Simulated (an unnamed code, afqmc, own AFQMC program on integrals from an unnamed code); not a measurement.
The cost of calculations on TiH2O

TiH2O has 4 atoms, and is taken here as neutral and with spin multiplicity 1. A run at the CCSDT(Q)/def2-TZVPP level (123 basis functions) needed 1.9 min in the unnamed code, on one NVIDIA H100 GPU and 2 threads of an AMD EPYC 7R13 (Zen 3).

Neighbour distances: Ti–O 2.04 Å, O–H 0.98 Å. Single points, computed with the unnamed code.

Method    Basis                       Energy (hartree)  Correlation energy (hartree)  Wall time  Hardware                                            Notes
PBE       def2-TZVPP (123 functions)  −925.50531        –                             43 s       1 × NVIDIA H100 + 2 threads, AMD EPYC 7R13 (Zen 3)  unrestricted
r²SCAN    def2-TZVPP (123 functions)  −925.73765        –                             61 s       1 × NVIDIA H100 + 2 threads, AMD EPYC 7R13 (Zen 3)  unrestricted
HF        def2-TZVPP (123 functions)  −924.42917        –                             82 s       1 thread, AMD EPYC 7R13 (Zen 3)                     unrestricted
B3LYP     def2-TZVPP (123 functions)  −925.83957        –                             32 s       1 × NVIDIA H100 + 2 threads, AMD EPYC 7R13 (Zen 3)  unrestricted
PBE0      def2-TZVPP (123 functions)  −925.53137        –                             47 s       1 × NVIDIA H100 + 2 threads, AMD EPYC 7R13 (Zen 3)  unrestricted
ωB97M-V   def2-TZVPP (123 functions)  −925.73267        –                             34 s       1 × NVIDIA H100 + 2 threads, AMD EPYC 7R13 (Zen 3)  unrestricted
B2PLYP    def2-TZVPP (123 functions)  −925.51689        –                             14 s       1 × NVIDIA H100 + 2 threads, AMD EPYC 7R13 (Zen 3)  10 frozen orbitals; unrestricted
MP2       def2-SVP (55 functions)     −924.57048        −0.40094                      3.1 s      1 thread, Intel Xeon 6975P-C (Granite Rapids)       6 frozen orbitals
RPA@PBE   def2-TZVPP (123 functions)  −924.94881        −0.57649                      46 s       1 × NVIDIA H100 + 2 threads, AMD EPYC 7R13 (Zen 3)  10 frozen orbitals; unrestricted
CCSD(T)   def2-TZVPP (123 functions)  −924.75220        −0.37369                      3.3 min    1 thread, AMD EPYC 7R13 (Zen 3)                     10 frozen orbitals
CCSD(T)   def2-QZVPP (210 functions)  −924.79394        −0.39567                      24 s       1 × NVIDIA H100 + 1 thread, AMD EPYC 7R13 (Zen 3)   10 frozen orbitals
CCSDT(Q)  def2-TZVPP (123 functions)  −924.75746        −0.37894                      1.9 min    1 × NVIDIA H100 + 2 threads, AMD EPYC 7R13 (Zen 3)  10 frozen orbitals

No ratio to PBE/def2-TZVPP is drawn for the higher levels, because of different hardware or settings or searches for a lower state. ⟨S²⟩ of the unrestricted determinant reaches 1.34, against 0.00 for a pure spin state. CCSDT(Q)/def2-TZVPP lies 5.26 millihartree below CCSD(T)/def2-TZVPP.

The geometry is the same as above. Single point, run with afqmc (an in-house AFQMC program). Settings: def2-TZVPP (123 functions); 12 correlated electrons; integrals made beforehand; AFQMC/HF (phaseless, with the HF trial state; statistical error 1.35 millihartree). Result: energy −924.75425 hartree.

The CCSDT(Q)/def2-TZVPP run was launched with:
    dft run in.yaml --threads 2 --pin off --events-out ev --progress --plain --max-ram 24576MiB --backend cuda --devices 0, --max-vram 18GiB

Each time is the wall time of a single run on a shared host, where other jobs can slow it. Other jobs may have used the GPU too. The unnamed code was a development build of December 2026, and later builds may differ in speed. Unless noted, its times include a search for a lower state from other starts. Results belong to these settings; their convergence is not shown here.
